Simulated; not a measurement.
# C5H9BOSi: results and run times by method

C5H9BOSi (SMILES COB1C=CC([SiH3])=C1) has 17 atoms, and is taken here as neutral and with spin multiplicity 1. A run at the CCSD(T)/def2-SVP level (161 basis functions) needed 91 s, on 2 threads of an Arm Neoverse V1. Every run below took under five minutes.

Neighbour distances include: Si–C 1.88 Å, C–O 1.42 Å, B–O 1.35 Å, C–C 1.36 to 1.52 Å. Single points, computed with an electronic-structure code. Each one ran with 2 threads of an Arm Neoverse V1.

| Method | Basis | Energy (hartree) | Correlation energy (hartree) | Wall time | Notes |
| --- | --- | --- | --- | --- | --- |
| MP2 | def2-TZVPP (385 functions) | −584.42873 | −1.25031 | 27 s | 12 frozen orbitals |
| CCSD(T) | def2-SVP (161 functions) | −583.88453 | −1.13555 | 91 s | 12 frozen orbitals |

No cost ratio is given, since the runs differ in settings.

Another geometry was used too. Neighbour distances include: Si–C 1.88 Å, C–O 1.40 Å, B–O 1.32 Å, C–C 1.33 to 1.49 Å. Single point, computed with an electronic-structure code. Settings: def2-SVP (161 functions); no search from other starts. r²SCAN-D4 took 4.2 s on 2 threads of an Arm Neoverse V1. Result: energy −584.99256 hartree, HOMO–LUMO gap 2.56 eV.

The CCSD(T)/def2-SVP run was launched with `dft run input.yaml --threads 2 --pin off --max-ram 5220MiB --events-out events.jsonl --progress --plain --runs-dir runs`.

Times are wall-clock times, each measured once on a host shared with other jobs, which makes it rough. The program was a development build of December 2026, and later builds may differ in speed. Unless noted, its times include a search for a lower state from other starts. The results hold for the settings shown, and need not be converged.
